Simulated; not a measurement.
# Si7O15: results and run times by method

The system is a supercell of composition Si7O15. A run at the HSE06 level (22 atoms, 1×1×1 shifted k mesh) took 49 s, on 8 threads of an Intel Xeon at 2.5 GHz (Skylake/Cascade Lake), building on an earlier run.

Cell: 22 atoms, edges of 8.726, 8.726 and 7.186 Å, angles of 65.7°, 65.7° and 48.6°, 16.65 Å³ per atom. Single points with forces, computed with an electronic-structure code. Settings: a 1×1×1 shifted k mesh; spin-polarised; total moment held. Each one ran with 8 threads of an Intel Xeon at 2.5 GHz (Skylake/Cascade Lake).

| Method | Basis | Gap (eV) | Largest force (eV/Å) | Net moment (μB) | Wall time | Notes |
| --- | --- | --- | --- | --- | --- | --- |
| PBE | PAW (an earlier set), 550 eV | 0.89 | 0.015 | 2.00 | 8.8 s |  |
| r²SCAN | PAW (an earlier set), 500 eV | 1.48 | 0.589 | 2.00 | 13 s |  |
| HSE06 | PAW (an earlier set), 420 eV | 2.47 | 0.837 | 2.00 | 49 s | started from an earlier run; also populations, field gradients and analysis of states |

No ratio to PBE is drawn for r²SCAN or HSE06, since the runs differ in settings.

The HSE06 run was launched with `dft run input.yaml --threads 8 --pin off --max-ram 19783MiB --backend cpu --events-out ev --progress --plain --runs-dir out`.

Each time is the wall time of a single run on a shared host, where other jobs can slow it. The program was a development build of December 2026, and later builds may differ in speed. With spin, its times can include a search for a lower state. Gaps lie between the cell's highest filled and lowest empty level on the k mesh. The 1×1×1 mesh is coarse, and a denser one would cost more. The results hold for the settings shown, and need not be converged.
